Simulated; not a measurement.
# Timings for C2H7O: PBE, CCSD(T) and more

C2H7O (SMILES CC.[OH-]) has 10 atoms, and is taken here with a charge of −1 and with spin multiplicity 1. A run at the CCSD(T)/def2-TZVPPD level (233 basis functions) needed 64 s, on 4 threads of an Arm Neoverse V2. Every run below took under five minutes.

Neighbour distances: C–C 1.52 Å, O–H 0.96 Å, C–H 1.09 to 1.11 Å. No bond of normal length joins HO and C2H6, which come within 1.93 Å. Single points, run with an electronic-structure code. Hardware for each run: 4 threads of an Arm Neoverse V2.

| Method | Basis | Energy (hartree) | Correlation energy (hartree) | HOMO–LUMO gap (eV) | Wall time | Notes |
| --- | --- | --- | --- | --- | --- | --- |
| PBE-D4 | def2-TZVPPD (233 functions) | −155.50700 | – | – | 1.4 s |  |
| revPBE-D4 | def2-TZVPPD (233 functions) | −155.67132 | – | – | 1.4 s |  |
| B97M-V | def2-TZVPPD (233 functions) | −155.67369 | – | – | 5.5 s |  |
| r²SCAN-D4 | def2-TZVPPD (233 functions) | −155.60555 | – | – | 2.5 s |  |
| HF | STO-3G (22 functions) | −152.38674 | – | – | 0.10 s |  |
| B3LYP-D4 | def2-TZVPPD (233 functions) | −155.72228 | – | – | 1.9 s |  |
| HSE06-D4 | def2-TZVPPD (233 functions) | −155.50538 | – | – | 1.9 s |  |
| PBE0-D4 | def2-TZVPPD (233 functions) | −155.51486 | – | 3.55 | 1.6 s |  |
| B2PLYP | def2-TZVPPD (233 functions) | −155.57162 | – | – | 3.3 s | 3 frozen orbitals |
| MP2 | def2-QZVPPD (423 functions) | −155.39018 | −0.70033 | – | 15 s | 3 frozen orbitals |
| CCSD(T) | def2-TZVPPD (233 functions) | −155.39464 | −0.71154 | – | 64 s | 3 frozen orbitals |

At the same numerical settings on the same kind of machine, PBE0-D4/def2-TZVPPD took about 1.1 times as long as PBE-D4/def2-TZVPPD, B2PLYP/def2-TZVPPD about 2.2 times and CCSD(T)/def2-TZVPPD about 44 times. No ratio to PBE-D4/def2-TZVPPD is drawn for MP2/def2-QZVPPD, since the runs differ in settings. The highest filled level lies above zero in at least one run, where the extra charge is then held only by the finite basis.

The CCSD(T)/def2-TZVPPD run was launched with `dft run in.yaml --threads 4 --pin off --events-out ev --progress --plain --max-ram 9574MiB`.

Each time is the wall time of a single run on a shared host, where other jobs can slow it. The program was a development build of December 2026, and later builds may differ in speed. Unless noted, its times include a search for a lower state from other starts. Results belong to these settings; their convergence is not shown here.
